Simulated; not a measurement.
# Timings for ZnAl15O24: PBE, HSE06 and more

The system is a supercell of composition ZnAl15O24 with a charge of −1 per cell. A run at the HSE06 level (40 atoms, 1×1×1 shifted k mesh) took 8.0 s, on one NVIDIA H100 GPU and 2 threads of an AMD EPYC 7R13 (Zen 3), building on an earlier run. Every run below took under ten seconds.

Cell: 40 atoms, edges of 5.181, 10.361 and 10.361 Å, angles of 55.3°, 8.76 Å³ per atom. Single points with forces, computed with an electronic-structure code. Settings: a 1×1×1 shifted k mesh; no spin polarisation. Each one ran with one NVIDIA H100 GPU and 2 threads of an AMD EPYC 7R13 (Zen 3).

| Method | Basis | Gap (eV) | Largest force (eV/Å) | Wall time | Notes |
| --- | --- | --- | --- | --- | --- |
| PBE | PAW (an earlier set), 550 eV | 6.03 | 0.016 | 2.1 s |  |
| r²SCAN | PAW (an earlier set), 500 eV | 6.85 | 0.083 | 2.2 s |  |
| HSE06 | PAW (an earlier set), 420 eV | 8.09 | 0.121 | 8.0 s | started from an earlier run; also populations and analysis of states |

No ratio to PBE is drawn for r²SCAN or HSE06, since the runs differ in settings.

Times are wall-clock times, each measured once on a host shared with other jobs, which makes it rough. Other jobs may have used the GPU too. The program was a development build of December 2026, and later builds may differ in speed. Gaps lie between the cell's highest filled and lowest empty level on the k mesh. The 1×1×1 mesh is coarse, and a denser one would cost more. Results belong to these settings; their convergence is not shown here.
